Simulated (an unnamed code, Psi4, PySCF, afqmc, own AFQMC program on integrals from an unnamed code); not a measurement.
How long does AFQMC/CISD take for AlHSCl?

AlHSCl (SMILES [SH][Al][Cl]) has 4 atoms, and is taken here as neutral and with spin multiplicity 2. A run at the AFQMC/CISD/def2-TZVP level (117 basis functions) finished in 6.0 min in afqmc, on one NVIDIA H100 GPU and 2 threads of an AMD EPYC 7R13 (Zen 3), building on an earlier run.

Neighbour distances: Al–Cl 2.11 Å, Al–S 2.19 Å, S–H 1.34 Å. Single points, computed with the unnamed code. Settings: STO-3G (28 functions); unrestricted. Hardware for each run: 1 thread of an Arm Neoverse V1.

Method    Energy (hartree)  Correlation energy (hartree)  Notes
PBE       −1088.59099       –
revPBE    −1088.91288       –
r²SCAN    −1089.08407       –
HF        −1087.43216       –
B3LYP     −1089.12902       –
HSE06     −1088.73928       –
PBE0      −1088.75931       –
B2PLYP    −1088.67714       –                             15 frozen orbitals
MP2       −1087.47363       −0.04147                      15 frozen orbitals
RPA@PBE   −1087.52687       −0.11869                      15 frozen orbitals
CCSD(T)   −1087.49130       −0.05914                      15 frozen orbitals
CCSDT     −1087.49175       −0.05960                      15 frozen orbitals
CCSDT(Q)  −1087.49177       −0.05961                      15 frozen orbitals
CCSDTQ    −1087.49174       −0.05958                      15 frozen orbitals
full CI   −1087.49172       –                             15 frozen orbitals

No ratio to PBE is drawn for the higher levels, because of different settings or searches for a lower state. CCSDTQ lies 0.44 millihartree below CCSD(T).

Another geometry was used too. Neighbour distances: Al–Cl 2.12 Å, Al–S 2.20 Å, S–H 1.35 Å. Single point, run with afqmc (an in-house AFQMC program). Settings: def2-TZVP (117 functions); unrestricted; 17 correlated electrons; integrals made beforehand. AFQMC/CISD (phaseless, with the CISD trial state; statistical error 0.31 millihartree; time includes a release of the constraint) took 6.0 min on one NVIDIA H100 GPU and 2 threads of an AMD EPYC 7R13 (Zen 3). Result: energy −1100.12481 hartree.

Neighbour distances: Al–Cl 2.11 Å, Al–S 2.19 Å, S–H 1.34 Å. Single points, computed with PySCF 2.14.0. Settings: STO-3G (28 functions); unrestricted. Each run used 1 thread of an Arm Neoverse V2.

Method   Energy (hartree)  Correlation energy (hartree)  Dipole (D)  Notes
PBE      −1088.59100       –                             3.93
r²SCAN   −1089.08403       –                             4.10
PBE0     −1088.75931       –                             4.15
B2PLYP   −1088.67714       –                             –           15 frozen orbitals
MP2      −1087.47363       −0.04147                      –           15 frozen orbitals
CISD     −1087.48832       −0.05616                      –           15 frozen orbitals
CCSD(T)  −1087.49130       −0.05914                      –           15 frozen orbitals
CCSDT    −1087.49175       −0.05960                      –           15 frozen orbitals

CCSDT lies 0.45 millihartree below CCSD(T).

The geometry is the same as just above. Single points, run with Psi4 1.11. Settings: unrestricted.

Method    Basis                      Energy (hartree)  Correlation energy (hartree)  Dipole (D)  Hardware                                       Notes
SVWN5     STO-3G (28 functions)      −1085.11811       –                             3.96        1 thread, Intel Xeon 6975P-C (Granite Rapids)
ωB97X-D3  cc-pwCVTZ (191 functions)  −1101.54473       –                             2.15        1 thread, AMD EPYC 7R43 (Zen 3)                density fitting
MP2       cc-pVDZ (59 functions)     −1099.93817       −0.30754                      –           1 thread, Intel Xeon 6975P-C (Granite Rapids)  15 frozen orbitals
CCSD      def2-TZVP (117 functions)  −1100.10397       −0.44495                      –           1 thread, Intel Xeon 6975P-C (Granite Rapids)  15 frozen orbitals

No ratio to SVWN5/STO-3G is drawn for ωB97X-D3/cc-pwCVTZ, MP2/cc-pVDZ or CCSD/def2-TZVP, since the runs differ in hardware or settings.

The AFQMC/CISD/def2-TZVP run was launched with:
    afqmc ham --method phaseless --trial cisd --walkers 1400 --populations 20 --least-time 60 --time-step 0.005 --steps-per-block 50 --equilibration-blocks 28 --max-blocks 4000 --target-error 0.00024 --factor-cut 1e-05 --start spin_pure --seed 8611 --release-times 0.24,0.51,0.99,1.5 --release-step 0.03 --release-every 4 --taylor-order 6

Times are wall-clock times, each measured once on a shared host, where other jobs can slow it. Other jobs may have used the GPU too. The results hold for the settings shown, and need not be converged.
